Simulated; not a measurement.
# Timings for Ge4O4: PBE, PBE0 and more

Ge4O4 has 8 atoms, and is taken here with a charge of +1 and with spin multiplicity 2. A run at the PBE0-D4/def2-SVP level (184 basis functions) took 12 s, on 4 threads of an Arm Neoverse V2. Every run below took under a minute.

Neighbour distances: Ge–O 1.79 to 1.80 Å. Single points, computed with an electronic-structure code. Settings: def2-SVP (184 functions); unrestricted; no search from other starts. Each run used 4 threads of an Arm Neoverse V2.

| Method | Energy (hartree) | Wall time | Notes |
| --- | --- | --- | --- |
| PBE-D4 | −8606.03770 | 6.0 s | started from an earlier run |
| BHLYP-D4 | −8607.33304 | 13 s | started from an earlier run |
| PBE0-D4 | −8606.19471 | 12 s |  |

No ratio to PBE-D4 is drawn for BHLYP-D4 or PBE0-D4, because of different settings or a start from an earlier run.

The PBE0-D4 run was launched with `dft run in.yaml --threads 4 --pin off --events-out ev --progress --plain --max-ram 4787MiB`.

Each time is the wall time of a single run on a host shared with other jobs, which makes it rough. The times of the program are those of a development build of December 2026. The results hold for the settings shown, and need not be converged.
